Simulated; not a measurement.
# C2H9NOSi: results and run times by method

C2H9NOSi (SMILES CC(N)(O)[SiH3]) has 14 atoms, and is taken here as neutral and with spin multiplicity 1. A run at the CCSD(T)/def2-TZVPP level (292 basis functions) took 5.0 min, on 4 threads of an Arm Neoverse V1. Every run below took under ten minutes.

Neighbour distances include: Si–C 1.92 Å, C–O 1.42 Å, C–N 1.45 Å, C–C 1.52 Å. Single points, computed with an electronic-structure code. Hardware for each run: 4 threads of an Arm Neoverse V1.

| Method | Basis | Energy (hartree) | Correlation energy (hartree) | HOMO–LUMO gap (eV) | Dipole (D) | Wall time | Notes |
| --- | --- | --- | --- | --- | --- | --- | --- |
| LDA | def2-TZVPP (292 functions) | −498.26053 | – | 5.15 | – | 1.6 s |  |
| BLYP-D4 | def2-TZVPP (292 functions) | −501.11498 | – | 5.25 | – | 2.8 s |  |
| B97M-V | def2-TZVPP (292 functions) | −501.07376 | – | 5.87 | – | 12 s |  |
| r²SCAN-D4 | def2-TZVPP (292 functions) | −501.03702 | – | 6.03 | 1.64 | 6.0 s | also forces |
| HSE06-D4 | def2-TZVPP (292 functions) | −500.80421 | – | 6.74 | – | 3.9 s |  |
| PBE0-D4 | def2-TZVPP (292 functions) | −500.82299 | – | 7.52 | – | 3.6 s |  |
| r²SCANh-D4 | def2-TZVPP (292 functions) | −501.02518 | – | 6.83 | – | 6.5 s |  |
| PBE-QIDH | def2-TZVPP (292 functions) | −500.70240 | – | – | – | 7.5 s | 9 frozen orbitals |
| MP2 | def2-QZVPP (568 functions) | −500.32433 | −1.00397 | – | – | 34 s | 9 frozen orbitals |
| RPA@PBE | def2-TZVPP (292 functions) | −500.79685 | −1.55639 | – | – | 7.5 s | 9 frozen orbitals |
| CCSD(T) | def2-TZVPP (292 functions) | −500.32523 | −1.02395 | – | – | 5.0 min | 9 frozen orbitals |

With matching settings and hardware, PBE-QIDH/def2-TZVPP took about 4.6 times as long as LDA/def2-TZVPP, RPA@PBE/def2-TZVPP about 4.6 times and CCSD(T)/def2-TZVPP about 180 times. No ratio to LDA/def2-TZVPP is drawn for r²SCAN-D4/def2-TZVPP or MP2/def2-QZVPP, since the runs differ in settings.

The CCSD(T)/def2-TZVPP run was launched with `dft run in.yaml --threads 4 --pin off --events-out ev --progress --plain --max-ram 10444MiB`.

Times are wall-clock times, each measured once on a host shared with other jobs, which makes it rough. The program was a development build of December 2026, and later builds may differ in speed. Unless noted, its times include a search for a lower state from other starts. Results belong to these settings; their convergence is not shown here.
